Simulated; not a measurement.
# The cost of calculations on C3H7AlCl2

C3H7AlCl2 (SMILES C[CH](C)[Al]([Cl])[Cl]) has 13 atoms, and is taken here as neutral and with spin multiplicity 1. A run at the CCSD(T)/def2-TZVPP level (317 basis functions) took 20 min, on 4 threads of an Arm Neoverse V2.

Neighbour distances: Al–Cl 2.09 Å, Al–C 1.95 Å, C–C 1.53 Å, C–H 1.09 to 1.10 Å. Single points, run with an electronic-structure code. Hardware for each run: 4 threads of an Arm Neoverse V2.

| Method | Basis | Energy (hartree) | Correlation energy (hartree) | HOMO–LUMO gap (eV) | Dipole (D) | Wall time | Notes |
| --- | --- | --- | --- | --- | --- | --- | --- |
| LDA | def2-TZVPP (317 functions) | −1276.43632 | – | 4.80 | – | 2.4 s |  |
| revPBE-D4 | def2-TZVPP (317 functions) | −1281.36143 | – | 5.06 | – | 3.9 s |  |
| B97M-V | def2-TZVPP (317 functions) | −1281.30429 | – | 5.46 | – | 16 s |  |
| r²SCAN-D4 | def2-TZVPP (317 functions) | −1281.43679 | – | 5.50 | 2.17 | 8.5 s | also forces |
| HSE06-D4 | def2-TZVPP (317 functions) | −1281.01042 | – | 6.21 | – | 7.0 s |  |
| LC-ωPBE | def2-TZVPP (317 functions) | −1281.18753 | – | 11.73 | – | 4.6 s |  |
| PBE0-D4 | def2-TZVPP (317 functions) | −1281.03999 | – | 6.98 | – | 6.5 s |  |
| PBE-QIDH | def2-TZVPP (317 functions) | −1280.76366 | – | – | – | 11 s | 18 frozen orbitals |
| MP2 | def2-QZVPP (591 functions) | −1279.92397 | −1.05498 | – | – | 48 s | 18 frozen orbitals |
| RPA@PBE | def2-TZVPP (317 functions) | −1280.40414 | −1.63592 | – | – | 9.5 s | 18 frozen orbitals |
| CCSD(T) | def2-TZVPP (317 functions) | −1279.91912 | −1.08791 | – | – | 20 min | 18 frozen orbitals |

With matching settings and hardware, PBE-QIDH/def2-TZVPP took about 4.6 times as long as LDA/def2-TZVPP, RPA@PBE/def2-TZVPP about 3.9 times and CCSD(T)/def2-TZVPP about 500 times. No ratio to LDA/def2-TZVPP is drawn for r²SCAN-D4/def2-TZVPP or MP2/def2-QZVPP, since the runs differ in settings.

The CCSD(T)/def2-TZVPP run was launched with `dft run in.yaml --threads 4 --pin off --events-out ev --progress --plain --max-ram 11315MiB`.

Times are wall-clock times, each measured once on a host shared with other jobs, which makes it rough. The program was a development build of December 2026, and later builds may differ in speed. Unless noted, its times include a search for a lower state from other starts. The results hold for the settings shown, and need not be converged.
